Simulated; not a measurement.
# The cost of calculations on LiB31N32

The system is a supercell of composition LiB31N32 with a charge of −2 per cell. A relaxation of the atoms at the HSE06 level (64 atoms, 1×1×1 shifted k mesh) took 11 s, on one NVIDIA GB300 GPU and 8 threads of an Arm Neoverse V2. Every run below took under a minute.

Starting cell: 64 atoms, edges of 7.212 Å, angles of 90°, 5.86 Å³ per atom. Relaxation of the atoms, run with an electronic-structure code. Further output: populations and analysis of states. Settings: plane waves to 420 eV with PAW; a 1×1×1 shifted k mesh; no spin polarisation; symmetry off. HSE06 took 11 s on one NVIDIA GB300 GPU and 8 threads of an Arm Neoverse V2. Result: gap 6.62 eV.

Starting cell: 64 atoms, edges of 7.212 Å, angles of 90°, 5.86 Å³ per atom. Its atoms' positions may differ from those above. Relaxation of the atoms, computed with an electronic-structure code. Further output: populations. Settings: plane waves to 420 eV with PAW; a 1×1×1 shifted k mesh; no spin polarisation; symmetry off. PBEsol took 4.9 s on one NVIDIA GB300 GPU and 8 threads of an Arm Neoverse V2. Result: gap 4.96 eV.

The HSE06 run was launched with `dft run in.yaml --threads 8 --pin off --max-ram 118750MiB --runs-dir r --events-out ev --progress --plain --backend cuda --devices 0,`.

Times are wall-clock times, each measured once on a host shared with other jobs, which makes it rough. Other jobs may have used the GPU too. The times of the program are those of a development build of December 2026. Gaps lie between the cell's highest filled and lowest empty level on the k mesh. The 1×1×1 mesh is coarse, and a denser one would cost more. Results belong to these settings; their convergence is not shown here.
